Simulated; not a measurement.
What LDA and CCSD(T) cost for C3H2ClN

C3H2ClN (SMILES C=C1N=C1Cl) has 7 atoms, and is taken here as neutral and with spin multiplicity 1. A run at the CCSD(T)/def2-TZVPP level (194 basis functions) took 46 s, on 2 threads of an Intel Xeon Platinum 8581C (Emerald Rapids). Every run below took under a minute.

Neighbour distances: C–Cl 1.67 Å, C–N 1.27 to 1.46 Å, C–C 1.31 to 1.38 Å, C–H 1.08 Å. Single points, computed with an electronic-structure code. Hardware for each run: 2 threads of an Intel Xeon Platinum 8581C (Emerald Rapids).

Method      Basis                       Energy (hartree)  Correlation energy (hartree)  HOMO–LUMO gap (eV)  Dipole (D)  Wall time  Notes
LDA         def2-TZVPP (194 functions)  −627.45716        –                             3.52                –           1.0 s
revPBE-D4   def2-TZVPP (194 functions)  −630.33631        –                             3.59                –           1.6 s
B97M-V      def2-TZVPP (194 functions)  −630.31680        –                             4.06                –           6.0 s
r²SCAN-D4   def2-TZVPP (194 functions)  −630.31168        –                             3.92                1.64        3.5 s      also forces
HSE06-D4    def2-TZVPP (194 functions)  −630.07312        –                             4.97                –           2.5 s
PBE0-D4     def2-TZVPP (194 functions)  −630.09007        –                             5.76                –           2.3 s
r²SCAN0-D4  def2-TZVPP (194 functions)  −630.28116        –                             5.98                –           3.4 s
PBE-QIDH    def2-TZVPP (194 functions)  −629.96584        –                             –                   –           4.2 s      9 frozen orbitals
MP2         def2-QZVPP (358 functions)  −629.59693        −0.90493                      –                   –           16 s       9 frozen orbitals
RPA@PBE     def2-TZVPP (194 functions)  −629.94998        −1.32986                      –                   –           3.8 s      9 frozen orbitals
CCSD(T)     def2-TZVPP (194 functions)  −629.58480        −0.91254                      –                   –           46 s       9 frozen orbitals

At the same numerical settings on the same kind of machine, PBE-QIDH/def2-TZVPP took about 4.2 times as long as LDA/def2-TZVPP, RPA@PBE/def2-TZVPP about 3.8 times and CCSD(T)/def2-TZVPP about 46 times. No ratio to LDA/def2-TZVPP is drawn for r²SCAN-D4/def2-TZVPP or MP2/def2-QZVPP, since the runs differ in settings.

The CCSD(T)/def2-TZVPP run was launched with:
    dft run in.yaml --threads 2 --pin off --events-out ev --progress --plain --max-ram 4352MiB

Each time is the wall time of a single run on a shared host, where other jobs can slow it. The times of the program are those of a development build of December 2026. Unless noted, its times include a search for a lower state from other starts. Results belong to these settings; their convergence is not shown here.
